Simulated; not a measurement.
# How long does CCSD(T) take for TiSiH6O4Cl2?

TiSiH6O4Cl2 has 14 atoms, and is taken here as neutral and with spin multiplicity 1. A run at the CCSD(T)/def2-TZVPP level (398 basis functions) took 16 s, on one NVIDIA H100 GPU and 4 threads of an AMD EPYC 7R13 (Zen 3).

Neighbour distances include: Ti–Si 3.25 Å, Si–Cl 2.06 Å, Ti–O 1.78 to 1.86 Å, Si–O 1.63 Å. No bond of normal length joins TiSiH5O4Cl and HCl, which come within 1.85 Å. Single points, computed with an electronic-structure code.

| Method | Basis | Energy (hartree) | Correlation energy (hartree) | HOMO–LUMO gap (eV) | Wall time | Hardware | Notes |
| --- | --- | --- | --- | --- | --- | --- | --- |
| LDA | def2-TZVPP (398 functions) | −2356.07823 | – | – | 1.7 s | 1 × NVIDIA H100 + 4 threads, AMD EPYC 7R13 (Zen 3) |  |
| PBE-D4 | def2-TZVPP (398 functions) | −2363.35307 | – | – | 1.7 s | 1 × NVIDIA H100 + 4 threads, AMD EPYC 7R13 (Zen 3) |  |
| B97M-V | def2-TZVPP (398 functions) | −2363.77671 | – | – | 2.5 s | 1 × NVIDIA H100 + 4 threads, AMD EPYC 7R13 (Zen 3) |  |
| r²SCAN-D4 | def2-TZVPP (398 functions) | −2364.14878 | – | – | 2.2 s | 1 × NVIDIA H100 + 4 threads, AMD EPYC 7R13 (Zen 3) |  |
| HF | STO-3G (71 functions) | −2333.84136 | – | – | 0.56 s | 4 threads, AMD EPYC 7R13 (Zen 3) |  |
| B3LYP-D4 | def2-TZVPP (398 functions) | −2364.48757 | – | – | 1.9 s | 1 × NVIDIA H100 + 4 threads, AMD EPYC 7R13 (Zen 3) |  |
| PBE0-D4 | def2-TZVPP (398 functions) | −2363.44812 | – | 7.02 | 1.9 s | 1 × NVIDIA H100 + 4 threads, AMD EPYC 7R13 (Zen 3) |  |
| ωB97M-V | def2-TZVPP (398 functions) | −2364.16813 | – | – | 2.8 s | 1 × NVIDIA H100 + 4 threads, AMD EPYC 7R13 (Zen 3) |  |
| PBE-QIDH | def2-TZVPP (398 functions) | −2363.03408 | – | – | 2.6 s | 1 × NVIDIA H100 + 4 threads, AMD EPYC 7R13 (Zen 3) | 24 frozen orbitals |
| MP2 | def2-QZVPP (711 functions) | −2361.93500 | −2.08074 | – | 4.4 s | 1 × NVIDIA H100 + 4 threads, AMD EPYC 7R13 (Zen 3) | 24 frozen orbitals |
| RPA@PBE | def2-TZVPP (398 functions) | −2362.63437 | −3.00990 | – | 3.1 s | 1 × NVIDIA H100 + 4 threads, AMD EPYC 7R13 (Zen 3) | 24 frozen orbitals |
| CCSD(T) | def2-TZVPP (398 functions) | −2361.83854 | −2.04862 | – | 16 s | 1 × NVIDIA H100 + 4 threads, AMD EPYC 7R13 (Zen 3) | 24 frozen orbitals |

No ratio to PBE-D4/def2-TZVPP is drawn for the higher levels, because of different settings or a GPU on a shared host.

The CCSD(T)/def2-TZVPP run was launched with `dft run in.yaml --threads 4 --pin off --events-out ev --progress --plain --max-ram 46080MiB --backend cuda --devices 0, --max-vram 37GiB`.

Each time is the wall time of a single run on a shared host, where other jobs can slow it. Other jobs may have used the GPU too. The program was a development build of December 2026, and later builds may differ in speed. Unless noted, its times include a search for a lower state from other starts. The results hold for the settings shown, and need not be converged.
